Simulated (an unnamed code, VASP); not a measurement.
# Timings for TiSnO3: r²SCAN

The system is a crystal of composition TiSnO3. A relaxation of cell and atoms at the r²SCAN level (5 atoms, 6×6×6 k mesh) needed 3.0 min in the unnamed code, on 1 thread of an Intel Xeon Platinum 8259CL (Cascade Lake).

Starting cell: 5 atoms, space group Amm2, edges of 3.614, 3.696 and 3.696 Å, angles of 89.7°, 90° and 90°, 9.88 Å³ per atom. Relaxation of cell and atoms, run with the unnamed code. Settings: plane waves to 500 eV with PAW; a 6×6×6 k mesh; no spin polarisation. r²SCAN took 3.0 min on 1 thread of an Intel Xeon Platinum 8259CL (Cascade Lake). Result: relaxed volume 12.72 Å³/atom, gap 1.57 eV.

Another cell: 5 atoms, space group Amm2, edges of 3.818, 3.956 and 3.956 Å, angles of 88.6°, 90° and 90°, 11.95 Å³ per atom. Single point with forces and stress, run with VASP 6.6.1. Settings: plane waves to 600 eV with PAW (O, Sn_d, Ti_sv); a 6×6×6 k mesh; no spin polarisation; LDA. Result: gap 1.02 eV, pressure 0.9 GPa, largest force 0.123 eV/Å.

The r²SCAN run was launched with `dft run input.yaml --threads 1 --pin off --max-ram 2560MiB --backend cpu --events-out ev --progress --plain --runs-dir out`.

Each time is the wall time of a single run on a shared host, where other jobs can slow it. The times of the unnamed code are those of a development build of December 2026. Gaps are read on the k mesh, which can miss the band edges. The results hold for the settings shown, and need not be converged.
